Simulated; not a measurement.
# What PBE and CCSD(T) cost for AlNH8O4

AlNH8O4 has 14 atoms, and is taken here as neutral and with spin multiplicity 1. A run at the CCSD(T)/def2-TZVPP level (309 basis functions) needed 9.0 s, on one NVIDIA H100 GPU and 4 threads of an AMD EPYC 7R13 (Zen 3). Every run below took under ten seconds.

Neighbour distances: Al–O 1.72 to 1.75 Å, Al–N 1.99 Å, O–H 0.95 to 0.99 Å, N–H 1.01 to 1.03 Å. No bond of normal length joins AlNH6O3 and H2O, which come within 1.72 Å. The geometry need not be a minimum. Single points, run with an electronic-structure code.

| Method | Basis | Energy (hartree) | Correlation energy (hartree) | HOMO–LUMO gap (eV) | Wall time | Hardware | Notes |
| --- | --- | --- | --- | --- | --- | --- | --- |
| BLYP-D4 | def2-TZVPP (309 functions) | −603.26272 | – | – | 4.1 s | 1 × NVIDIA H100 + 4 threads, AMD EPYC 7R13 (Zen 3) |  |
| PBE-D4 | def2-TZVPP (309 functions) | −602.79076 | – | – | 3.1 s | 1 × NVIDIA H100 + 4 threads, AMD EPYC 7R13 (Zen 3) |  |
| B97M-V | def2-TZVPP (309 functions) | −603.14860 | – | – | 6.5 s | 1 × NVIDIA H100 + 4 threads, AMD EPYC 7R13 (Zen 3) |  |
| r²SCAN-D4 | def2-TZVPP (309 functions) | −603.11487 | – | – | 4.0 s | 1 × NVIDIA H100 + 4 threads, AMD EPYC 7R13 (Zen 3) |  |
| HF | STO-3G (42 functions) | −592.88429 | – | – | 0.20 s | 4 threads, AMD EPYC 7R13 (Zen 3) |  |
| B3LYP-D4 | def2-TZVPP (309 functions) | −603.36183 | – | – | 3.3 s | 1 × NVIDIA H100 + 4 threads, AMD EPYC 7R13 (Zen 3) |  |
| PBE0-D4 | def2-TZVPP (309 functions) | −602.81780 | – | 8.29 | 4.4 s | 1 × NVIDIA H100 + 4 threads, AMD EPYC 7R13 (Zen 3) |  |
| ωB97M-V | def2-TZVPP (309 functions) | −603.18047 | – | – | 4.9 s | 1 × NVIDIA H100 + 4 threads, AMD EPYC 7R13 (Zen 3) |  |
| PBE-QIDH | def2-TZVPP (309 functions) | −602.68725 | – | – | 4.4 s | 1 × NVIDIA H100 + 4 threads, AMD EPYC 7R13 (Zen 3) | 10 frozen orbitals |
| MP2 | def2-QZVPP (595 functions) | −602.33842 | −1.41782 | – | 4.9 s | 1 × NVIDIA H100 + 4 threads, AMD EPYC 7R13 (Zen 3) | 10 frozen orbitals |
| RPA@PBE | def2-TZVPP (309 functions) | −602.84753 | −2.02009 | – | 4.4 s | 1 × NVIDIA H100 + 4 threads, AMD EPYC 7R13 (Zen 3) | 10 frozen orbitals |
| CCSD(T) | def2-TZVPP (309 functions) | −602.27506 | −1.37996 | – | 9.0 s | 1 × NVIDIA H100 + 4 threads, AMD EPYC 7R13 (Zen 3) | 10 frozen orbitals |

No ratio to PBE-D4/def2-TZVPP is drawn for the higher levels, because of different settings or a GPU on a shared host.

The CCSD(T)/def2-TZVPP run was launched with `dft run in.yaml --threads 4 --pin off --events-out ev --progress --plain --max-ram 46080MiB --backend cuda --devices 0, --max-vram 37GiB`.

Times are wall-clock times, each measured once on a host shared with other jobs, which makes it rough. Other jobs may have used the GPU too. The times of the program are those of a development build of December 2026. Unless noted, its times include a search for a lower state from other starts. Results belong to these settings; their convergence is not shown here.
